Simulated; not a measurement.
How long does CCSD(T) take for AlSiNH3Br?

AlSiNH3Br (SMILES Br[SiH]1[NH][AlH]1) has 7 atoms, and is taken here as neutral and with spin multiplicity 1. A run at the CCSD(T)/def2-TZVPP level (205 basis functions) needed 39 s, on 2 threads of an Intel Xeon 6975P-C (Granite Rapids). Every run below took under a minute.

Neighbour distances include: Si–Br 2.25 Å, Al–Si 2.29 Å, Si–N 1.74 Å, Al–N 1.78 Å. Single points, computed with an electronic-structure code. Each run used 2 threads of an Intel Xeon 6975P-C (Granite Rapids).

Method        Basis                       Energy (hartree)  Correlation energy (hartree)  HOMO–LUMO gap (eV)  Dipole (D)  Wall time  Notes
LDA           def2-TZVPP (205 functions)  −3156.51266       –                             3.42                –           1.4 s
BLYP-D4       def2-TZVPP (205 functions)  −3162.75541       –                             3.55                –           2.3 s
B97M-V        def2-TZVPP (205 functions)  −3162.13272       –                             3.93                –           6.0 s
r²SCAN-D4     def2-TZVPP (205 functions)  −3162.63825       –                             4.00                2.74        4.3 s      also forces
CAM-B3LYP-D4  def2-TZVPP (205 functions)  −3162.84787       –                             7.46                –           4.0 s
HSE06-D4      def2-TZVPP (205 functions)  −3162.13059       –                             4.53                –           4.1 s
PBE0-D4       def2-TZVPP (205 functions)  −3162.14159       –                             5.29                –           3.3 s
B2PLYP        def2-TZVPP (205 functions)  −3162.06982       –                             –                   –           5.5 s      20 frozen orbitals
MP2           def2-QZVPP (376 functions)  −3160.64954       −1.02129                      –                   –           19 s       20 frozen orbitals
RPA@PBE       def2-TZVPP (205 functions)  −3160.59189       −1.08925                      –                   –           3.9 s      20 frozen orbitals
CCSD(T)       def2-TZVPP (205 functions)  −3160.29065       −0.73040                      –                   –           39 s       20 frozen orbitals

At the same numerical settings on the same kind of machine, B2PLYP/def2-TZVPP took about 4.1 times as long as LDA/def2-TZVPP, RPA@PBE/def2-TZVPP about 2.9 times and CCSD(T)/def2-TZVPP about 29 times. No ratio to LDA/def2-TZVPP is drawn for r²SCAN-D4/def2-TZVPP or MP2/def2-QZVPP, since the runs differ in settings.

The CCSD(T)/def2-TZVPP run was launched with:
    dft run in.yaml --threads 2 --pin off --events-out ev --progress --plain --max-ram 4352MiB

Each time is the wall time of a single run on a host shared with other jobs, which makes it rough. The program was a development build of December 2026, and later builds may differ in speed. Unless noted, its times include a search for a lower state from other starts. Results belong to these settings; their convergence is not shown here.
